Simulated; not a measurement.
# How long does HSE06 take for Si8O16?

The system is a slab of composition Si8O16. A run at the HSE06 level (24 atoms, 8×4×1 k mesh) finished in 18 s, on one NVIDIA H100 GPU and 4 threads of an AMD EPYC 7R13 (Zen 3).

Cell: 24 atoms, edges of 2.696, 5.983 and 25.297 Å, angles of 90°. Single points, run with an electronic-structure code. Settings: plane waves to 420 eV with PAW (an earlier set); no spin polarisation. Each run used one NVIDIA H100 GPU and 4 threads of an AMD EPYC 7R13 (Zen 3).
- PBE (16×8×1 mesh; also forces): 13 s; gap 3.90 eV
- HSE06 (8×4×1 mesh): 18 s; gap 5.76 eV

No cost ratio is given, since the runs differ in settings.

Another structure of this composition, at the start: 24 atoms, edges of 2.663, 5.910 and 25.158 Å, angles of 90°. Relaxation of the atoms, computed with an electronic-structure code. Settings: plane waves to 500 eV with PAW (an earlier set); a 12×6×1 k mesh; no spin polarisation. r²SCAN+rVV10 took 1.7 min on 4 threads of an Intel Xeon 6975P-C (Granite Rapids). Result: gap 4.87 eV.

The r²SCAN+rVV10 run was launched with `dft run input.yaml --threads 4 --pin off --max-ram 11264MiB --backend cpu --events-out ev --progress --plain --runs-dir out`.

Times are wall-clock times, each measured once on a shared host, where other jobs can slow it. Other jobs may have used the GPU too. The times of the program are those of a development build of December 2026. Gaps lie between the cell's highest filled and lowest empty level on the k mesh. Results belong to these settings; their convergence is not shown here.
